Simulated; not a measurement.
# What HF and r²SCAN cost for C6H9

C6H9 has 15 atoms, and is taken here with a charge of +1 and with spin multiplicity 1. A run at the r²SCAN-D4/def2-SVP level (129 basis functions) took 2.8 s, on 2 threads of an Intel Xeon at 2.7 GHz.

Neighbour distances: C–C 1.40 to 1.86 Å, C–H 1.08 to 1.09 Å. Single points, run with an electronic-structure code. Each one ran with 2 threads of an Intel Xeon at 2.7 GHz.
- r²SCAN-D4 (def2-SVP, 129 functions; no search from other starts): 2.8 s; energy −233.41109 hartree
- HF (STO-3G, 39 functions): 0.41 s; energy −229.40519 hartree

No ratio is drawn from the two times, since the runs differ in settings.

The r²SCAN-D4/def2-SVP run was launched with `dft run input.yaml --threads 2 --pin off --max-ram 4350MiB --events-out events.jsonl --progress --plain --runs-dir runs`.

Times are wall-clock times, each measured once on a shared host, where other jobs can slow it. The program was a development build of December 2026, and later builds may differ in speed. Unless noted, its times include a search for a lower state from other starts. The results hold for the settings shown, and need not be converged.
